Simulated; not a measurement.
# What PBE and r²SCAN cost for CaGe2N2

The system is a crystal of composition CaGe2N2. A run at the r²SCAN level (5 atoms, 12×12×4 k mesh) finished in 32 s, on 1 thread of an Intel Xeon at 2.5 GHz (Skylake/Cascade Lake). Every run below took under five minutes.

Starting cell: 5 atoms, space group P-3m1, edges of 3.203, 3.203 and 8.717 Å, angles of 90°, 90° and 120°, 15.49 Å³ per atom. Relaxation of cell and atoms, computed with an electronic-structure code. Settings: plane waves to 420 eV with PAW; a 12×12×4 k mesh; no spin polarisation. PBE took 2.4 min on 1 thread of an Intel Xeon at 2.5 GHz (Skylake/Cascade Lake). Result: relaxed volume 15.83 Å³/atom, gap 1.25 eV.

Another cell: 5 atoms, space group P-3m1, edges of 3.198, 3.198 and 8.938 Å, angles of 90°, 90° and 120°, 15.83 Å³ per atom. Single point with forces and stress, run with an electronic-structure code. Settings: plane waves to 500 eV with PAW; a 12×12×4 k mesh; no spin polarisation. r²SCAN took 32 s on 1 thread of an Intel Xeon at 2.5 GHz (Skylake/Cascade Lake). Result: gap 1.54 eV, pressure −2.7 GPa, largest force 0.326 eV/Å.

The r²SCAN run was launched with `dft run input.yaml --threads 1 --pin off --max-ram 2560MiB --backend cpu --events-out ev --progress --plain --runs-dir out`.

Each time is the wall time of a single run on a shared host, where other jobs can slow it. The times of the program are those of a development build of December 2026. Gaps are read on the k mesh, which can miss the band edges. The results hold for the settings shown, and need not be converged.
